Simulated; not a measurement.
# Timings for AlB17N17: PBE, HSE06 and more

The system is a supercell of composition AlB17N17. A run at the HSE06 level (35 atoms, 1×1×1 shifted k mesh) finished in 17 s, on one NVIDIA H100 GPU and 2 threads of an AMD EPYC 7R13 (Zen 3). Every run below took under a minute.

Cell: 35 atoms, edges of 7.465, 7.465 and 6.495 Å, angles of 90°, 90° and 120°, 8.96 Å³ per atom. Single points with forces, computed with an electronic-structure code. Settings: spin-polarised; total moment held. Each run used one NVIDIA H100 GPU and 2 threads of an AMD EPYC 7R13 (Zen 3).
- LDA (plane waves to 420 eV with PAW (an earlier set); 1×1×1 shifted mesh): 4.5 s; gap 0.67 eV, largest force 0.298 eV/Å, net moment 1.00 μB
- PBE (plane waves to 420 eV with PAW (an earlier set); 2×2×2 shifted mesh): 5.8 s; gap 0.85 eV, largest force 0.281 eV/Å, net moment 1.00 μB
- r²SCAN (plane waves to 500 eV with PAW (an earlier set); 1×1×1 shifted mesh): 5.7 s; gap 1.65 eV, largest force 0.318 eV/Å, net moment 1.00 μB
- HSE06 (plane waves to 420 eV with PAW (an earlier set); 1×1×1 shifted mesh): 17 s; gap 2.18 eV, largest force 0.379 eV/Å, net moment 1.00 μB

No ratio to PBE is drawn for r²SCAN or HSE06, since the runs differ in settings. The gap is 1.51 eV wider with HSE06 than with LDA.

Times are wall-clock times, each measured once on a host shared with other jobs, which makes it rough. Other jobs may have used the GPU too. The program was a development build of December 2026, and later builds may differ in speed. With spin, its times can include a search for a lower state. Gaps lie between the cell's highest filled and lowest empty level on the k mesh. The 1×1×1 mesh is coarse, and a denser one would cost more. Results belong to these settings; their convergence is not shown here.
